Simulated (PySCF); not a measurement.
# Timings for C4H8F2O2: B97-2 and PBE0

C4H8F2O2 (SMILES CC(OCF)OCF) has 16 atoms, and is taken here as neutral and with spin multiplicity 1. An NMR calculation at the PBE0/pcSseg-1 level (176 basis functions) finished in 37 s in PySCF, on 1 thread of an Arm Neoverse N1. Every run below took under a minute.

Neighbour distances: C–F 1.37 Å, C–O 1.37 to 1.41 Å, C–C 1.50 Å, C–H 1.10 to 1.11 Å. NMR calculations, computed with PySCF 2.14.0 (with in-house routines). Settings: pcSseg-1 (176 functions); density fitting. Each run used 1 thread of an Arm Neoverse N1.

| Method | Mean C shielding (ppm) | Mean H shielding (ppm) | HOMO–LUMO gap (eV) | Wall time | Notes |
| --- | --- | --- | --- | --- | --- |
| B97-2 | 103.0 | 27.53 | 9.86 | 36 s |  |
| PBE0 | 102.7 | 27.28 | 10.36 | 37 s | continuum solvent, methanol |

No cost ratio is given, since the runs differ in settings.

Each time is the wall time of a single run on a host shared with other jobs, which makes it rough. The results hold for the settings shown, and need not be converged.
